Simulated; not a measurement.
# C2H6FIn at 4 levels of theory: results, times and hardware

C2H6FIn (SMILES C[CH2][InH][F]) has 10 atoms, and is taken here as neutral and with spin multiplicity 1. A run at the CCSD(T)/def2-SVP level (98 basis functions) finished in 10 s, on 2 threads of an Arm Neoverse V1. Every run below took under a minute.

Neighbour distances include: In–F 1.98 Å, In–C 2.16 Å, C–C 1.52 Å, In–H 1.72 Å. Single points, run with an electronic-structure code. Settings: core potential. Each run used 2 threads of an Arm Neoverse V1.

| Method | Basis | Energy (hartree) | Correlation energy (hartree) | HOMO–LUMO gap (eV) | Dipole (D) | Wall time | Notes |
| --- | --- | --- | --- | --- | --- | --- | --- |
| PBE0 | def2-TZVPD (224 functions) | −369.69451 | – | 6.24 | 3.70 | 8.1 s | also forces |
| MP2 | def2-TZVPP (227 functions) | −368.86417 | −0.90060 | – | – | 5.1 s | 7 frozen orbitals |
| CCSD(T) | def2-SVP (98 functions) | −368.36685 | −0.62711 | – | – | 10 s | 7 frozen orbitals |

No ratio to PBE0/def2-TZVPD is drawn for MP2/def2-TZVPP or CCSD(T)/def2-SVP, since the runs differ in settings.

Another geometry was used too. Neighbour distances include: In–F 1.98 Å, In–C 2.25 Å, C–C 1.51 Å, In–H 1.74 Å. Single point, run with an electronic-structure code. Settings: def2-SVP (98 functions); no search from other starts; core potential. r²SCAN-D4 took 1.8 s on 2 threads of an Arm Neoverse V1. Result: energy −369.63801 hartree.

The CCSD(T)/def2-SVP run was launched with `dft run input.yaml --threads 2 --pin off --max-ram 4350MiB --events-out events.jsonl --progress --plain --runs-dir runs`.

Times are wall-clock times, each measured once on a shared host, where other jobs can slow it. The times of the program are those of a development build of December 2026. Unless noted, its times include a search for a lower state from other starts. Results belong to these settings; their convergence is not shown here.
